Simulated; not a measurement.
# C3H6CuNO at 11 levels of theory: results, times and hardware

C3H6CuNO has 12 atoms, and is taken here as neutral and with spin multiplicity 1. A run at the CCSD(T)/def2-SVP level (131 basis functions) needed 20 s, on 4 threads of an Arm Neoverse V2, building on an earlier run. Every run below took under a minute.

Neighbour distances include: Cu–O 1.76 Å, Cu–N 1.78 Å, C–O 1.38 Å, C–N 1.17 Å. Single points, computed with an electronic-structure code. Settings: no search from other starts.

| Method | Basis | Energy (hartree) | Correlation energy (hartree) | HOMO–LUMO gap (eV) | Wall time | Hardware | Notes |
| --- | --- | --- | --- | --- | --- | --- | --- |
| LDA | def2-TZVP (236 functions) | −1883.70509 | – | 2.43 | 1.4 s | 4 threads, Arm Neoverse V2 | started from an earlier run |
| revPBE-D4 | def2-TZVP (236 functions) | −1888.39562 | – | 2.48 | 2.5 s | 4 threads, Arm Neoverse V2 | started from an earlier run |
| r²SCAN-D4 | def2-TZVP (236 functions) | −1888.39077 | – | 2.81 | 5.5 s | 4 threads, Arm Neoverse V2 | started from an earlier run |
| HF | 6-31G (84 functions) | −1884.93630 | – | 10.81 | 0.55 s | 4 threads, Arm Neoverse V2 |  |
| BHLYP-D4 | def2-TZVP (236 functions) | −1888.32390 | – | 6.84 | 4.4 s | 4 threads, Arm Neoverse V2 | started from an earlier run |
| PBE0-D4 | def2-TZVP (236 functions) | −1888.00124 | – | 4.53 | 4.1 s | 4 threads, Arm Neoverse V2 | started from an earlier run |
| ωB97M-V | def2-TZVP (236 functions) | −1888.33870 | – | 8.80 | 6.5 s | 4 threads, AMD EPYC 9R14 (Zen 4) | started from an earlier run |
| PBE-QIDH | def2-TZVP (236 functions) | −1887.67087 | – | – | 4.3 s | 4 threads, AMD EPYC 9R14 (Zen 4) | 14 frozen orbitals; started from an earlier run |
| MP2 | def2-TZVP (236 functions) | −1886.81188 | −1.39148 | – | 3.7 s | 4 threads, Arm Neoverse V2 | 14 frozen orbitals; started from an earlier run |
| RPA@PBE | def2-TZVP (236 functions) | −1887.33553 | −2.02971 | – | 6.5 s | 4 threads, Arm Neoverse V2 | 14 frozen orbitals; started from an earlier run |
| CCSD(T) | def2-SVP (131 functions) | −1886.04011 | −1.13493 | – | 20 s | 4 threads, Arm Neoverse V2 | 14 frozen orbitals; started from an earlier run |

No ratio to LDA/def2-TZVP is drawn for the higher levels, because of different hardware or settings or a start from an earlier run.

The CCSD(T)/def2-SVP run was launched with `dft run in.yaml --threads 4 --pin off --events-out ev --progress --plain --max-ram 4787MiB`.

Times are wall-clock times, each measured once on a host shared with other jobs, which makes it rough. The times of the program are those of a development build of December 2026. Results belong to these settings; their convergence is not shown here.
